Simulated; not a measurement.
# How long does HSE06 take for W18TeSe35?

The system is a supercell of composition W18TeSe35 with a charge of +1 per cell. A run at the HSE06 level (54 atoms, 1×1×1 shifted k mesh) needed 2.5 min, on one NVIDIA H100 GPU and 2 threads of an AMD EPYC 7R13 (Zen 3), building on an earlier run. Every run below took under five minutes.

Cell: 54 atoms, edges of 9.750, 9.750 and 12.826 Å, angles of 90°, 90° and 120°, 19.55 Å³ per atom. Single points with forces, computed with an electronic-structure code. Settings: a 1×1×1 shifted k mesh; spin-polarised; total moment held. Hardware for each run: one NVIDIA H100 GPU and 2 threads of an AMD EPYC 7R13 (Zen 3).
- LDA (plane waves to 420 eV with PAW (an earlier set)): 12 s; gap 0.03 eV, largest force 0.500 eV/Å, net moment 1.00 μB
- PBE (plane waves to 550 eV with PAW (an earlier set)): 7.3 s; gap 0.03 eV, largest force 0.010 eV/Å, net moment 1.00 μB
- r²SCAN (plane waves to 500 eV with PAW (an earlier set)): 21 s; gap 0.08 eV, largest force 0.430 eV/Å, net moment 1.00 μB
- HSE06 (plane waves to 420 eV with PAW (an earlier set); started from an earlier run; also populations, field gradients and analysis of states): 2.5 min; largest force 0.606 eV/Å

No ratio to PBE is drawn for r²SCAN or HSE06, since the runs differ in settings. At one k point in this cell, the results of HSE06 may be off.

Each time is the wall time of a single run on a shared host, where other jobs can slow it. Other jobs may have used the GPU too. The times of the program are those of a development build of December 2026. With spin, its times can include a search for a lower state. Gaps lie between the cell's highest filled and lowest empty level on the k mesh. The 1×1×1 mesh is coarse, and a denser one would cost more. Results belong to these settings; their convergence is not shown here.
